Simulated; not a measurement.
# What PBE and r²SCAN cost for BeCrIn2N2

The system is a crystal of composition BeCrIn2N2. A run at the r²SCAN level (6 atoms, 12×12×6 k mesh) needed 63 s, on 1 thread of an AMD EPYC 9R45 (Zen 5).

Cell: 6 atoms, space group P-3m1, edges of 4.049, 4.049 and 7.140 Å, angles of 90°, 90° and 120°, 16.90 Å³ per atom. Single points with forces, stress and populations, run with an electronic-structure code. Settings: a 12×12×6 k mesh; spin-polarised. Hardware for each run: 1 thread of an AMD EPYC 9R45 (Zen 5).
- PBE (plane waves to 420 eV with PAW; also bands on a path, DOS, Bader charges and fields on a grid): 1.8 min; no gap, pressure 0.0 GPa, largest force 0.002 eV/Å, net moment 3.55 μB
- r²SCAN (plane waves to 500 eV with PAW): 63 s; no gap, pressure −1.4 GPa, largest force 0.325 eV/Å, net moment 3.71 μB

No cost ratio is given, since the runs differ in settings.

The r²SCAN run was launched with `dft run input.yaml --threads 1 --pin off --max-ram 2560MiB --backend cpu --events-out ev --progress --plain --runs-dir out`.

Times are wall-clock times, each measured once on a shared host, where other jobs can slow it. The times of the program are those of a development build of December 2026. With spin, its times can include a search for a lower state. Some runs may not have reached the lowest state. The results hold for the settings shown, and need not be converged.
